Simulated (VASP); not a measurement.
# RaCo at 2 levels of theory: results, times and hardware

The system is a crystal of composition RaCo. A run at the r²SCAN level (2 atoms, 8×8×8 k mesh) took 23 min in VASP, with 1 MPI rank on an AMD EPYC (Zen 3).

Cell: 2 atoms, space group Pm-3m, edges of 4.058, 4.058 and 4.060 Å, angles of 90°, 33.43 Å³ per atom. Single point with forces, stress, populations and fields on a grid, computed with VASP 6.6.1. Settings: plane waves to 660 eV with PAW (Co, Ra_sv); an 8×8×8 k mesh; spin-polarised. r²SCAN took 23 min with 1 MPI rank on an AMD EPYC (Zen 3). Result: no gap, pressure −0.1 GPa, net moment 1.23 μB.

The time of r²SCAN includes a first step with PBE, which took 5.9 min.

Another cell: 2 atoms, space group Pm-3m, edges of 4.038, 4.038 and 4.041 Å, angles of 90°, 32.95 Å³ per atom. Single point with forces, stress and populations, computed with VASP 6.6.1. Settings: plane waves to 600 eV with PAW (Co, Ra_sv); a 6×6×4 k mesh; spin-polarised. PBE took 64 s with 1 MPI rank on an AMD EPYC (Zen 5). Result: no gap, pressure −1.5 GPa, net moment 1.22 μB.

Each step of the r²SCAN run was launched with `mpirun -np 1 vasp_std > vasp.out`.

Times are wall-clock times, each measured once on a shared host, where other jobs can slow it. The results hold for the settings shown, and need not be converged.
